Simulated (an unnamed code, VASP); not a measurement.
# How long does r²SCAN take for LuYBr6?

The system is a crystal of composition LuYBr6. A relaxation of cell and atoms at the r²SCAN+rVV10 level (8 atoms, 4×4×4 k mesh) needed 46 s in the unnamed code, on 4 threads of an Intel Xeon Platinum 8259CL (Cascade Lake).

Starting cell: 8 atoms, space group Fm-3m, edges of 7.719 Å, angles of 60°, 40.65 Å³ per atom. Relaxation of cell and atoms, computed with the unnamed code. Settings: plane waves to 500 eV with PAW; a 4×4×4 k mesh; no spin polarisation. r²SCAN+rVV10 took 46 s on 4 threads of an Intel Xeon Platinum 8259CL (Cascade Lake). Result: relaxed volume 41.26 Å³/atom, gap 3.65 eV.

Another cell: 8 atoms, space group Fm-3m, edges of 7.718 Å, angles of 120°, 120° and 90°, 40.63 Å³ per atom. Single point with forces, stress and fields on a grid, run with VASP 6.6.1. Settings: plane waves to 600 eV with PAW (Br, Lu, Y_sv); a 4×4×4 k mesh; no spin polarisation; PBEsol. Result: gap 3.10 eV, pressure 0.1 GPa, largest force 0.020 eV/Å.

The r²SCAN+rVV10 run was launched with `dft run input.yaml --threads 4 --pin off --max-ram 4608MiB --backend cpu --events-out ev --progress --plain --runs-dir out`.

Times are wall-clock times, each measured once on a host shared with other jobs, which makes it rough. The unnamed code was a development build of December 2026, and later builds may differ in speed. Gaps are read on the k mesh, which can miss the band edges. The results hold for the settings shown, and need not be converged.
